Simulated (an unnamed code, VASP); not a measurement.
# Timings for Hf25O18: r²SCAN

The system is an interface cell of composition Hf25O18. A relaxation of the atoms at the r²SCAN+rVV10 level (43 atoms, 9×9×1 k mesh) finished in 76 s in the unnamed code, on one NVIDIA H100 GPU and 4 threads of an AMD EPYC 7R13 (Zen 3).

Starting cell: 43 atoms, edges of 6.182, 6.182 and 29.787 Å, angles of 90°, 90° and 120°. Relaxation of the atoms, computed with the unnamed code. Settings: plane waves to 500 eV with PAW (an earlier set); a 9×9×1 k mesh; no spin polarisation. r²SCAN+rVV10 took 76 s on one NVIDIA H100 GPU and 4 threads of an AMD EPYC 7R13 (Zen 3). Result: no gap.

Another structure of this composition: 43 atoms, edges of 6.214, 6.214 and 29.796 Å, angles of 90°, 90° and 120°. Single point with forces and stress, computed with VASP 6.6.1. Settings: plane waves to 520 eV with PAW (Hf_pv, O); a 4×4×1 k mesh; no spin polarisation; PBE-D3(BJ). Result: no gap, largest force 0.193 eV/Å.

Each time is the wall time of a single run on a host shared with other jobs, which makes it rough. Other jobs may have used the GPU too. The unnamed code was a development build of December 2026, and later builds may differ in speed. Results belong to these settings; their convergence is not shown here.
